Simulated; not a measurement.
# C2H8ClNSi2 at 3 levels of theory: results, times and hardware

C2H8ClNSi2 (SMILES N[SiH2]C=C([SiH3])Cl) has 14 atoms, and is taken here as neutral and with spin multiplicity 1. A run at the CCSD(T)/def2-SVP level (136 basis functions) needed 11 s, on 4 threads of an Arm Neoverse V2. Every run below took under a minute.

Neighbour distances include: C–Cl 1.77 Å, Si–N 1.74 Å, Si–C 1.87 to 1.90 Å, C–C 1.35 Å. Single points, run with an electronic-structure code. Each one ran with 4 threads of an Arm Neoverse V2.
- MP2 (def2-TZVPP, 331 functions; 18 frozen orbitals): 6.9 s; energy −1173.27795 hartree, correlation energy −0.97821 hartree
- CCSD(T) (def2-SVP, 136 functions; 18 frozen orbitals): 11 s; energy −1172.64981 hartree, correlation energy −0.87117 hartree

No ratio is drawn from the two times, since the runs differ in settings.

Another geometry was used too. Neighbour distances include: C–Cl 1.76 Å, Si–N 1.72 Å, Si–C 1.88 to 1.89 Å, C–C 1.32 Å. Single point, run with an electronic-structure code. Settings: def2-SVP (136 functions); no search from other starts. r²SCAN-D4 took 1.5 s on 4 threads of an Arm Neoverse V2. Result: energy −1174.37031 hartree.

The CCSD(T)/def2-SVP run was launched with `dft run input.yaml --threads 4 --pin off --max-ram 7830MiB --events-out events.jsonl --progress --plain --runs-dir runs`.

Times are wall-clock times, each measured once on a shared host, where other jobs can slow it. The program was a development build of December 2026, and later builds may differ in speed. Unless noted, its times include a search for a lower state from other starts. The results hold for the settings shown, and need not be converged.
